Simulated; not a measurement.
# TaS2 at 3 levels of theory: results, times and hardware

The system is a sheet of composition TaS2. A run at the HSE06 level (3 atoms, 6×6×1 k mesh) needed 45 s, on 2 threads of an AMD EPYC 7R43 (Zen 3). Every run below took under a minute.

Cell: 3 atoms, edges of 3.274, 3.274 and 19.124 Å, angles of 90°, 90° and 120°. Single points with fields on a grid, computed with an electronic-structure code. Settings: plane waves to 420 eV with PAW (an earlier set); no spin polarisation. Each one ran with 2 threads of an AMD EPYC 7R43 (Zen 3).

| Method | k mesh | Gap (eV) | Largest force (eV/Å) | Wall time | Notes |
| --- | --- | --- | --- | --- | --- |
| PBEsol | 12×12×1 | none | 0.049 | 4.9 s | also forces |
| HSE06 | 6×6×1 | none | – | 45 s |  |
| PBE0 | 6×6×1 | none | – | 41 s |  |

No ratio to PBEsol is drawn for HSE06 or PBE0, since the runs differ in settings.

The HSE06 run was launched with `dft run input.yaml --threads 2 --pin off --max-ram 5120MiB --backend cpu --events-out ev --progress --plain --runs-dir out`.

Each time is the wall time of a single run on a host shared with other jobs, which makes it rough. The times of the program are those of a development build of December 2026. Results belong to these settings; their convergence is not shown here.
